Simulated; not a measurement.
# InGa7As8: results and run times by method

The system is a periodic cell of composition InGa7As8. A run at the HSE06 level (64 atoms, 1×1×1 shifted k mesh) finished in 41 s, on one NVIDIA GB200 GPU and 8 threads of an Arm Neoverse V2.

Cell: 64 atoms, edges of 11.423 Å, angles of 90°, 23.29 Å³ per atom. Single point with forces, populations and analysis of states, computed with an electronic-structure code. Settings: plane waves to 420 eV with PAW; a 1×1×1 shifted k mesh; no spin polarisation; symmetry off. HSE06 took 41 s on one NVIDIA GB200 GPU and 8 threads of an Arm Neoverse V2. Result: largest force 0.061 eV/Å.

At one k point in this cell, the results of HSE06 may be off.

Starting cell: 64 atoms, space group P1, edges of 11.423 Å, angles of 90°, 23.29 Å³ per atom. Relaxation of the atoms and part of the cell, run with an electronic-structure code. Further output: populations. Settings: plane waves to 420 eV with PAW; a 1×1×1 shifted k mesh; no spin polarisation; symmetry off. PBEsol took 5.9 s on one NVIDIA GB200 GPU and 8 threads of an Arm Neoverse V2. Result: relaxed volume 23.29 Å³/atom, gap 1.21 eV.

The HSE06 run was launched with `dft run in.yaml --threads 8 --pin off --max-ram 118750MiB --runs-dir r --events-out ev --progress --plain --backend cuda --devices 0, --max-vram 170GiB`.

Times are wall-clock times, each measured once on a shared host, where other jobs can slow it. Other jobs may have used the GPU too. The times of the program are those of a development build of December 2026. Gaps are read on the k mesh, which can miss the band edges. Results belong to these settings; their convergence is not shown here.
